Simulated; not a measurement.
# What PBE and CCSD(T) cost for SnSiH8O

SnSiH8O has 11 atoms, and is taken here as neutral and with spin multiplicity 1. A run at the CCSD(T)/def2-TZVPP level (235 basis functions) finished in 2.3 min, on 4 threads of an Arm Neoverse V1.

Neighbour distances: Sn–O 2.14 Å, Sn–H 1.69 to 1.71 Å, Si–H 1.50 Å, O–H 0.97 to 1.14 Å. No bond of normal length joins SnH5O and SiH3, which come within 1.96 Å. The geometry comes from a search for a transition state. Single points, run with an electronic-structure code. Settings: core potential. Each one ran with 4 threads of an Arm Neoverse V1.

| Method | Basis | Energy (hartree) | Correlation energy (hartree) | HOMO–LUMO gap (eV) | Wall time | Notes |
| --- | --- | --- | --- | --- | --- | --- |
| BLYP-D4 | def2-TZVPP (235 functions) | −583.70930 | – | – | 1.9 s |  |
| PBE-D4 | def2-TZVPP (235 functions) | −583.54104 | – | – | 1.8 s |  |
| B97M-V | def2-TZVPP (235 functions) | −583.68842 | – | – | 7.5 s |  |
| r²SCAN-D4 | def2-TZVPP (235 functions) | −583.79452 | – | – | 3.4 s |  |
| B3LYP-D4 | def2-TZVPP (235 functions) | −583.89680 | – | – | 2.3 s |  |
| PBE0-D4 | def2-TZVPP (235 functions) | −583.57996 | – | 4.87 | 2.6 s |  |
| ωB97M-V | def2-TZVPP (235 functions) | −583.65312 | – | – | 7.5 s |  |
| PBE-QIDH | def2-TZVPP (235 functions) | −583.27914 | – | – | 4.9 s | 10 frozen orbitals |
| MP2 | def2-QZVPP (449 functions) | −582.74899 | −1.00195 | – | 18 s | 10 frozen orbitals |
| RPA@PBE | def2-TZVPP (235 functions) | −582.91214 | −1.23932 | – | 4.7 s | 10 frozen orbitals |
| CCSD(T) | def2-TZVPP (235 functions) | −582.55320 | −0.82142 | – | 2.3 min | 10 frozen orbitals |

On like hardware and at like settings, PBE-QIDH/def2-TZVPP took about 2.8 times as long as PBE-D4/def2-TZVPP, RPA@PBE/def2-TZVPP about 2.7 times and CCSD(T)/def2-TZVPP about 77 times. No ratio to PBE-D4/def2-TZVPP is drawn for MP2/def2-QZVPP, since the runs differ in settings.

The CCSD(T)/def2-TZVPP run was launched with `dft run in.yaml --threads 4 --pin off --events-out ev --progress --plain --max-ram 9574MiB`.

Each time is the wall time of a single run on a host shared with other jobs, which makes it rough. The times of the program are those of a development build of December 2026. Unless noted, its times include a search for a lower state from other starts. The results hold for the settings shown, and need not be converged.
